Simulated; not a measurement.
Timings for NaZn32Se32: PBEsol and HSE06

The system is a supercell of composition NaZn32Se32 with a charge of +1 per cell. A run at the HSE06 level (65 atoms, 1×1×1 shifted k mesh) needed 61 s, on one NVIDIA GB300 GPU and 8 threads of an Arm Neoverse V2. Every run below took under five minutes.

Cell: 65 atoms, edges of 11.267 Å, angles of 90°, 22.00 Å³ per atom. Single point with forces, populations and analysis of states, computed with an electronic-structure code. Settings: plane waves to 420 eV with PAW; a 1×1×1 shifted k mesh; no spin polarisation; symmetry off. HSE06 took 61 s on one NVIDIA GB300 GPU and 8 threads of an Arm Neoverse V2. Result: gap 3.59 eV, largest force 0.152 eV/Å.

Starting cell: 65 atoms, edges of 11.267 Å, angles of 90°, 22.00 Å³ per atom. Its atoms' positions may differ from those above. Relaxation of the atoms, run with an electronic-structure code. Further output: populations. Settings: plane waves to 420 eV with PAW; a 1×1×1 shifted k mesh; no spin polarisation; symmetry off. PBEsol took 11 s on one NVIDIA GB300 GPU and 8 threads of an Arm Neoverse V2. Result: gap 2.38 eV.

The HSE06 run was launched with:
    dft run in.yaml --threads 8 --pin off --max-ram 118750MiB --runs-dir r --events-out ev --progress --plain --backend cuda --devices 0,

Times are wall-clock times, each measured once on a shared host, where other jobs can slow it. Other jobs may have used the GPU too. The times of the program are those of a development build of December 2026. Gaps lie between the cell's highest filled and lowest empty level on the k mesh. The results hold for the settings shown, and need not be converged.
